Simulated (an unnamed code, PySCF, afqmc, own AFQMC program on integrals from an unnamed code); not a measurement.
# GeO: results and run times by method

GeO has 2 atoms, and is taken here as neutral and with spin multiplicity 1. A run at the CCSDT(Q)/cc-pVTZ level (73 basis functions) needed 27 s in the unnamed code, on 1 thread of an Arm Neoverse V1.

Neighbour distances: Ge–O 1.85 Å. Single points, run with the unnamed code.

| Method | Basis | Energy (hartree) | Correlation energy (hartree) | Wall time | Hardware | Notes |
| --- | --- | --- | --- | --- | --- | --- |
| PBE | cc-pVTZ (73 functions) | −2151.89077 | – | 1.6 s | 1 thread, Arm Neoverse V1 | unrestricted |
| B97M-V | cc-pVTZ (73 functions) | −2151.84818 | – | 5.5 s | 1 thread, Arm Neoverse V1 | unrestricted |
| r²SCAN | cc-pVTZ (73 functions) | −2152.21991 | – | 2.8 s | 1 thread, AMD EPYC 7R13 (Zen 3) | unrestricted |
| HF | cc-pVTZ (73 functions) | −2150.25966 | – | 4.3 s | 1 thread, Arm Neoverse V1 | unrestricted |
| B3LYP | cc-pVTZ (73 functions) | −2152.31626 | – | 2.0 s | 1 thread, Arm Neoverse V1 | unrestricted |
| r²SCANh | cc-pVTZ (73 functions) | −2152.20036 | – | 10 s | 1 thread, Arm Neoverse V1 | unrestricted |
| ωB97M-V | cc-pVTZ (73 functions) | −2152.13163 | – | 6.5 s | 1 thread, AMD EPYC 7R13 (Zen 3) | unrestricted |
| B2PLYP | cc-pVTZ (73 functions) | −2151.82745 | – | 8.5 s | 1 thread, Arm Neoverse V1 | 15 frozen orbitals; unrestricted |
| MP2 | cc-pVTZ (73 functions) | −2150.60941 | −0.37163 | 0.84 s | 1 thread, Arm Neoverse V1 | 15 frozen orbitals |
| RPA@PBE | cc-pVTZ (73 functions) | −2150.75109 | −0.55748 | 2.6 s | 1 thread, Arm Neoverse V1 | 15 frozen orbitals; unrestricted |
| CCSD(T) | cc-pVTZ (73 functions) | −2150.61968 | −0.38189 | 3.8 s | 1 thread, Arm Neoverse V1 | 15 frozen orbitals; also forces |
| CCSD(T) | def2-QZVPP (146 functions) | −2150.65125 | −0.40208 | 4.4 s | 1 × NVIDIA H100 + 2 threads, AMD EPYC 7R13 (Zen 3) | 15 frozen orbitals |
| CCSDT(Q) | cc-pVTZ (73 functions) | −2150.62391 | −0.38612 | 27 s | 1 thread, Arm Neoverse V1 | 15 frozen orbitals |
| CCSDTQ | cc-pVDZ (41 functions) | −2150.46186 | −0.32402 | 11 s | 1 × NVIDIA H100 + 1 thread, AMD EPYC 7R13 (Zen 3) | 15 frozen orbitals |

No ratio to PBE/cc-pVTZ is drawn for the higher levels, because of different hardware or settings or searches for a lower state. ⟨S²⟩ of the unrestricted determinant reaches 0.81, against 0.00 for a pure spin state. CCSDT(Q)/cc-pVTZ lies 4.23 millihartree below CCSD(T)/cc-pVTZ. The T1 diagnostic reaches 0.056, so coupled cluster is less dependable here than usual.

Another geometry was used too. Neighbour distances: Ge–O 1.58 Å. Single points, computed with PySCF 2.14.0.

| Method | Basis | Energy (hartree) | Correlation energy (hartree) | HOMO–LUMO gap (eV) | Dipole (D) | Notes |
| --- | --- | --- | --- | --- | --- | --- |
| PBE | STO-3G (23 functions) | −2126.77624 | – | 2.68 | 0.42 |  |
| r²SCAN | STO-3G (23 functions) | −2127.27552 | – | 3.30 | 0.57 |  |
| HF | STO-3G (23 functions) | −2125.55931 | – | 14.26 | 1.43 |  |
| PBE0 | STO-3G (23 functions) | −2126.93566 | – | 6.18 | 0.71 |  |
| B2PLYP | STO-3G (23 functions) | −2126.82040 | – | – | – | 10 frozen orbitals |
| MP2 | STO-3G (23 functions) | −2125.71197 | −0.15266 | – | – | 10 frozen orbitals |
| CISD | STO-3G (23 functions) | −2125.69167 | −0.13236 | – | – | 10 frozen orbitals |
| G₀W₀@r2SCAN | cc-pVDZ (41 functions) | – | – | 11.49 | – |  |
| CCSD(T) | STO-3G (23 functions) | −2125.71256 | −0.15325 | – | – | 10 frozen orbitals |
| CCSDT(Q) | STO-3G (23 functions) | −2125.71159 | −0.15228 | – | – | 10 frozen orbitals |

No ratio to PBE/STO-3G is drawn for the higher levels, because of different hardware or settings or a very short run. The GW gap is that between quasiparticle levels. CCSDT(Q)/STO-3G lies 0.97 millihartree above CCSD(T)/STO-3G.

Neighbour distances at the start: Ge–O 1.62 Å. Geometry optimisations, run with the unnamed code.

| Method | Basis | Energy (hartree) | Correlation energy (hartree) | Dipole (D) | Wall time | Hardware | Notes |
| --- | --- | --- | --- | --- | --- | --- | --- |
| PBE-D4 | def2-TZVPP (79 functions) | −2151.88165 | – | 3.12 | 1.6 s | 2 threads, Intel Xeon 6975P-C (Granite Rapids) |  |
| r²SCAN-D4 | def2-TZVPP (79 functions) | −2152.21572 | – | 3.15 | 2.1 s | 2 threads, Intel Xeon 6975P-C (Granite Rapids) |  |
| B3LYP-D4 | def2-TZVPP (79 functions) | −2152.31232 | – | 3.43 | 1.7 s | 2 threads, Intel Xeon 6975P-C (Granite Rapids) |  |
| B2PLYP | def2-TZVPP (79 functions) | −2151.85919 | – | – | 6.0 s | 2 threads, Intel Xeon 6975P-C (Granite Rapids) | 10 frozen orbitals |
| MP2 | def2-TZVPP (79 functions) | −2150.72927 | −0.47878 | – | 11 s | 1 thread, Arm Neoverse N1 | 10 frozen orbitals |
| CCSD(T) | cc-pV(T+d)Z | −2150.72046 | −0.43388 | – | 16 s | 2 threads, Intel Xeon 6975P-C (Granite Rapids) | 10 frozen orbitals |

No ratio to PBE-D4/def2-TZVPP is drawn for the higher levels, because of different hardware or settings or possibly different numbers of steps.

Neighbour distances: Ge–O 1.85 Å. Single point, run with afqmc (an in-house AFQMC program). Settings: cc-pVTZ (73 functions); unrestricted; 10 correlated electrons; integrals made beforehand. AFQMC/HF (phaseless, with the HF trial state; statistical error 2.37 millihartree) result: energy −2150.62543 hartree.

The CCSDT(Q)/cc-pVTZ run was launched with `dft run in.yaml --threads 1 --pin off --events-out ev --progress --plain --max-ram 2393MiB`.

Each time is the wall time of a single run on a host shared with other jobs, which makes it rough. Other jobs may have used the GPU too. The times of the unnamed code are those of a development build of December 2026. Unless noted, its times include a search for a lower state from other starts. The results hold for the settings shown, and need not be converged.
